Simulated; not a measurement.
# C2H5NSi at 2 levels of theory: results, times and hardware

C2H5NSi has 9 atoms, and is taken here with a charge of −1 and with spin multiplicity 2. A run at the ωB97M-V/6-31G* level (70 basis functions) took 77 s, on 2 threads of an Arm Neoverse V1.

Neighbour distances include: Si–C 1.83 Å, C–N 1.46 to 1.56 Å, C–C 1.28 Å, Si–H 1.48 to 1.49 Å. Single points with forces, run with an electronic-structure code. Settings: 6-31G* (70 functions). Each one ran with 2 threads of an Arm Neoverse V1.

| Method | Energy (hartree) | Wall time | Notes |
| --- | --- | --- | --- |
| LDA | −420.89473 | 2.4 s | restricted open-shell |
| ωB97M-V | −423.15703 | 77 s | unrestricted |

No ratio is drawn from the two times, since the runs differ in settings.

The ωB97M-V run was launched with `dft run in.yaml --threads 2 --pin off --events-out ev --progress --plain --max-ram 4352MiB`.

Times are wall-clock times, each measured once on a shared host, where other jobs can slow it. The times of the program are those of a development build of December 2026. Unless noted, its times include a search for a lower state from other starts. Results belong to these settings; their convergence is not shown here.
